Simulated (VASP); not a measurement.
# What PBEsol and HSE06 cost for In3GaAsP3

The system is an interface cell of composition In3GaAsP3. A run at the HSE06 level (8 atoms, 4×4×1 k mesh) took 22 min in VASP, with 4 MPI ranks on an Intel Xeon Platinum 8259CL (Cascade Lake).

Cell: 8 atoms, edges of 4.002, 4.002 and 11.991 Å, angles of 90°. Single points with forces and stress, run with VASP 6.6.1. Settings: no spin polarisation.

| Method | Basis | k mesh | Gap (eV) | Largest force (eV/Å) | Wall time | Hardware | Notes |
| --- | --- | --- | --- | --- | --- | --- | --- |
| PBEsol | PAW (As, Ga_d, In_d, P), 400 eV | 6×6×2 | 0.43 | 0.024 | 2.1 min | 1 MPI rank, AMD EPYC (Zen 5) |  |
| r²SCAN | PAW (As, Ga_d, In_d, P), 440 eV | 4×4×1 | 0.96 | 0.045 | 3.1 min | 1 MPI rank, AMD EPYC (Zen 5) |  |
| HSE06 | PAW (As, Ga_d, In_d, P), 400 eV | 4×4×1 | 1.34 | 0.040 | 22 min | 4 MPI ranks, Intel Xeon Platinum 8259CL (Cascade Lake) | also fields on a grid |

No ratio to PBEsol is drawn for r²SCAN or HSE06, since the runs differ in hardware or settings. The times of r²SCAN and HSE06 include a first step with PBE, which took 43 s and 34 s.

Each step of the HSE06 run was launched with `mpirun -np 4 vasp_std > vasp.out`.

Times are wall-clock times, each measured once on a host shared with other jobs, which makes it rough. Gaps lie between the cell's highest filled and lowest empty level on the k mesh. The results hold for the settings shown, and need not be converged.
